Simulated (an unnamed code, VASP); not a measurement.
# Ga2AlP3: results and run times by method

The system is a crystal of composition Ga2AlP3. A relaxation of cell and atoms at the r²SCAN+rVV10 level (6 atoms, 6×6×6 k mesh) finished in 33 min in VASP, with 1 MPI rank on an Intel Xeon.

Starting cell: 6 atoms, space group P6/mmm, edges of 6.184, 6.184 and 3.470 Å, angles of 90°, 90° and 120°, 19.16 Å³ per atom. Relaxation of cell and atoms, computed with VASP 6.6.1. Settings: plane waves to 550 eV with PAW (Al, Ga_d, P); a 6×6×6 k mesh; no spin polarisation. r²SCAN+rVV10 took 33 min with 1 MPI rank on an Intel Xeon. Result: relaxed volume 19.67 Å³/atom, no gap.

The time of r²SCAN+rVV10 includes a first relaxation with PBE, which took 7.0 min.

Starting cell: 6 atoms, space group P1, edges of 6.192, 6.206 and 3.428 Å, angles of 90°, 90.6° and 120.7°, 18.89 Å³ per atom. Relaxation of cell and atoms, computed with the unnamed code. Further output: fields on a grid. Settings: plane waves to 420 eV with PAW; a 6×6×6 k mesh; no spin polarisation; PBEsol. Result: relaxed volume 16.27 Å³/atom, no gap.

Each step of the r²SCAN+rVV10 run was launched with `mpirun -np 1 vasp_std > vasp.out`.

Times are wall-clock times, each measured once on a shared host, where other jobs can slow it. The unnamed code was a development build of December 2026. Results belong to these settings; their convergence is not shown here.
